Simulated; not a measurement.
# How long does CCSD(T) take for AlBH4SO?

AlBH4SO (SMILES B[S][AlH][OH]) has 8 atoms, and is taken here as neutral and with spin multiplicity 1. A run at the CCSD(T)/def2-TZVPP level (202 basis functions) took 79 s, on 2 threads of an Arm Neoverse V1. Every run below took under five minutes.

Neighbour distances include: Al–S 2.21 Å, B–S 1.78 Å, Al–O 1.69 Å, Al–H 1.57 Å. Single points, run with an electronic-structure code. Settings: def2-TZVPP (202 functions). Hardware for each run: 2 threads of an Arm Neoverse V1.
- PBE-D4: 4.4 s; energy −742.83299 hartree
- r²SCAN-D4: 9.0 s; energy −743.15923 hartree
- B3LYP-D4: 6.0 s; energy −743.32639 hartree
- PBE0-D4: 5.5 s; energy −742.89698 hartree, HOMO–LUMO gap 6.49 eV
- ωB97M-V: 14 s; energy −743.18833 hartree
- CCSD(T) (12 frozen orbitals): 79 s; energy −742.16040 hartree, correlation energy −0.65977 hartree

At the same numerical settings on the same kind of machine, r²SCAN-D4 took about 2.1 times as long as PBE-D4, ωB97M-V about 3.2 times and CCSD(T) about 18 times.

The CCSD(T) run was launched with `dft run in.yaml --threads 2 --pin off --events-out ev --progress --plain --max-ram 4352MiB`.

Each time is the wall time of a single run on a shared host, where other jobs can slow it. The times of the program are those of a development build of December 2026. Unless noted, its times include a search for a lower state from other starts. Results belong to these settings; their convergence is not shown here.
